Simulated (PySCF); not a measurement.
How long does PBE0 take for CH8F2Si3?

CH8F2Si3 (SMILES F[SiH2]C[SiH2][SiH2]F) has 14 atoms, and is taken here as neutral and with spin multiplicity 1. An NMR calculation at the PBE0/pcSseg-1 level (163 basis functions) finished in 19 s in PySCF, on 1 thread of an Arm Neoverse V2.

Neighbour distances include: Si–Si 2.31 Å, Si–F 1.62 Å, Si–C 1.89 to 1.91 Å, Si–H 1.45 to 1.48 Å. NMR calculation, computed with PySCF 2.14.0 (with in-house routines). Settings: pcSseg-1 (163 functions); density fitting; continuum solvent, dichloromethane. CAM-B3LYP took 16 s on 1 thread of an AMD EPYC 9R45 (Zen 5). Result: mean C shielding 191.0 ppm, mean H shielding 27.93 ppm, HOMO–LUMO gap 10.14 eV.

Another geometry was used too. Neighbour distances include: Si–Si 2.31 Å, Si–F 1.61 to 1.62 Å, Si–C 1.89 to 1.91 Å, Si–H 1.46 to 1.48 Å. NMR calculation with field gradients, computed with PySCF 2.14.0 (with in-house routines). Settings: pcSseg-1 (163 functions); density fitting. PBE0 took 19 s on 1 thread of an Arm Neoverse V2. Result: mean C shielding 193.7 ppm, mean H shielding 27.85 ppm, HOMO–LUMO gap 7.87 eV.

Times are wall-clock times, each measured once on a host shared with other jobs, which makes it rough. Results belong to these settings; their convergence is not shown here.
